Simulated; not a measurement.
Al11BN12: results and run times by method

The system is a periodic cell of composition Al11BN12. A run at the HSE06 level (96 atoms, 1×1×1 k mesh) needed 3.4 min, on 7 threads of an Arm Neoverse V2.

Cell: 96 atoms, space group P1, edges of 9.159, 10.669 and 9.857 Å, angles of 90°, 10.03 Å³ per atom. Single point with forces, populations and analysis of states, run with an electronic-structure code. Settings: plane waves to 420 eV with PAW; a 1×1×1 k mesh; no spin polarisation. HSE06 took 3.4 min on 7 threads of an Arm Neoverse V2. Result: gap 5.61 eV, largest force 0.301 eV/Å.

Starting cell: 96 atoms, space group P1, edges of 9.187, 10.608 and 9.827 Å, angles of 90°, 9.98 Å³ per atom. Relaxation of the atoms and part of the cell, run with an electronic-structure code. Further output: populations. Settings: plane waves to 420 eV with PAW; a 1×1×1 shifted k mesh; no spin polarisation. PBEsol took 47 s on 7 threads of an Arm Neoverse V2. Result: relaxed volume 10.03 Å³/atom, gap 5.39 eV.

Times are wall-clock times, each measured once on a host shared with other jobs, which makes it rough. The times of the program are those of a development build of December 2026. Gaps are read on the k mesh, which can miss the band edges. The results hold for the settings shown, and need not be converged.
